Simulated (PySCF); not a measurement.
# How long does PBE0 take for C3H9BSi?

C3H9BSi (SMILES BC1C[SiH]1C) has 14 atoms, and is taken here as neutral and with spin multiplicity 1. A run at the PBE0/def2-SVP level (119 basis functions) needed 58 s in PySCF, on 1 thread of an Intel Xeon at 2.7 GHz. Every run below took under five minutes.

Neighbour distances include: Si–C 1.87 to 1.94 Å, C–C 1.54 Å, B–C 1.51 Å, Si–H 1.46 Å. Single points with forces, run with PySCF 2.14.0. Each run used 1 thread of an Intel Xeon at 2.7 GHz.

| Method | Basis | Energy (hartree) | Correlation energy (hartree) | HOMO–LUMO gap (eV) | Dipole (D) | Wall time | Notes |
| --- | --- | --- | --- | --- | --- | --- | --- |
| PBE | def2-SVP (119 functions) | −433.46617 | – | 4.12 | 2.07 | 63 s |  |
| r²SCAN | STO-3G (38 functions) | −428.86184 | – | 5.62 | 2.50 | 28 s |  |
| HF | def2-SVP (119 functions) | −432.22161 | – | 11.98 | 1.91 | 17 s |  |
| B3LYP | 6-31G* (97 functions) | −434.04560 | – | 5.83 | 1.87 | 52 s | Cartesian functions |
| PBE0 | def2-SVP (119 functions) | −433.53240 | – | 6.10 | 2.02 | 58 s |  |
| MP2 | STO-3G (38 functions) | −427.63762 | −0.23835 | – | – | 4.2 s | 9 frozen orbitals |

At the same numerical settings on the same kind of machine, PBE0/def2-SVP took about as long as PBE/def2-SVP. No ratio to PBE/def2-SVP is drawn for r²SCAN/STO-3G, B3LYP/6-31G* or MP2/STO-3G, since the runs differ in settings.

The PBE0/def2-SVP run was launched with `OMP_NUM_THREADS=1 python run.py`.

Each time is the wall time of a single run on a host shared with other jobs, which makes it rough. Results belong to these settings; their convergence is not shown here.
